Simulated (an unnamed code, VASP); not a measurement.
# Ca9F18: results and run times by method

The system is a slab of composition Ca9F18. A run at the HSE06 level (27 atoms, 4×4×1 k mesh) took 15 s in the unnamed code, on one NVIDIA GB200 GPU and 8 threads of an Arm Neoverse V2.

Cell: 27 atoms, edges of 3.833, 3.833 and 39.605 Å, angles of 90°, 90° and 120°. Single point with forces, populations and analysis of states, computed with the unnamed code. Settings: plane waves to 420 eV with PAW; a 4×4×1 k mesh; no spin polarisation. HSE06 took 15 s on one NVIDIA GB200 GPU and 8 threads of an Arm Neoverse V2. Result: gap 8.67 eV, largest force 0.100 eV/Å.

Another structure of this composition: 27 atoms, edges of 3.897, 5.511 and 29.588 Å, angles of 90°. Single point with forces and stress, run with VASP 6.6.1. Settings: plane waves to 520 eV with PAW (Ca_sv, F); a 5×4×1 k mesh; no spin polarisation; PBE. Result: gap 5.68 eV, largest force 0.036 eV/Å.

The HSE06 run was launched with `dft run in.yaml --threads 8 --pin off --max-ram 118750MiB --runs-dir r --events-out ev --progress --plain --backend cuda --devices 0, --max-vram 170GiB`.

Each time is the wall time of a single run on a host shared with other jobs, which makes it rough. Other jobs may have used the GPU too. The times of the unnamed code are those of a development build of December 2026. Gaps lie between the cell's highest filled and lowest empty level on the k mesh. The results hold for the settings shown, and need not be converged.
